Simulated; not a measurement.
# The cost of calculations on Ti2Si5

Ti2Si5 has 7 atoms, and is taken here with a charge of +1 and with spin multiplicity 2. A run at the PBE0-D4/def2-TZVP level (275 basis functions) finished in 2.2 min, on 4 threads of an Arm Neoverse V1. Every run below took under five minutes.

Neighbour distances: Ti–Ti 2.91 Å, Ti–Si 2.43 to 3.03 Å, Si–Si 2.28 to 2.31 Å. Single points, computed with an electronic-structure code. Settings: def2-TZVP (275 functions); unrestricted; no search from other starts. Hardware for each run: 4 threads of an Arm Neoverse V1.
- PBE-D4 (started from an earlier run): 56 s; energy −3145.02625 hartree
- r²SCAN-D4 (started from an earlier run): 2.0 min; energy −3145.95082 hartree
- PBE0-D4: 2.2 min; energy −3145.11579 hartree

No ratio to PBE-D4 is drawn for r²SCAN-D4 or PBE0-D4, because of different settings or a start from an earlier run. ⟨S²⟩ of the unrestricted determinant reaches 1.84, against 0.75 for a pure spin state.

The PBE0-D4 run was launched with `dft run in.yaml --threads 4 --pin off --events-out ev --progress --plain --max-ram 4787MiB`.

Each time is the wall time of a single run on a host shared with other jobs, which makes it rough. The program was a development build of December 2026, and later builds may differ in speed. The results hold for the settings shown, and need not be converged.
